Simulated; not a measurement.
# How long does r²SCAN take for Li2AuAg?

The system is a crystal of composition Li2AuAg. A relaxation of cell and atoms at the r²SCAN level (4 atoms, 14×14×14 k mesh) needed 91 s, on 1 thread of an Arm Neoverse V1.

Starting cell: 4 atoms, space group Fm-3m, edges of 4.385 Å, angles of 60°, 14.90 Å³ per atom. Relaxations of cell and atoms, run with an electronic-structure code. Settings: a 14×14×14 k mesh; no spin polarisation.
- PBE (plane waves to 420 eV with PAW): 28 s on 1 thread of an Arm Neoverse V2; relaxed volume 15.55 Å³/atom, no gap
- r²SCAN (plane waves to 500 eV with PAW): 91 s on 1 thread of an Arm Neoverse V1; relaxed volume 15.04 Å³/atom, no gap

No ratio is drawn from the two times, since the runs differ in hardware and settings.

The r²SCAN run was launched with `dft run input.yaml --threads 1 --pin off --max-ram 2560MiB --backend cpu --events-out ev --progress --plain --runs-dir out`.

Times are wall-clock times, each measured once on a host shared with other jobs, which makes it rough. The program was a development build of December 2026, and later builds may differ in speed. Results belong to these settings; their convergence is not shown here.
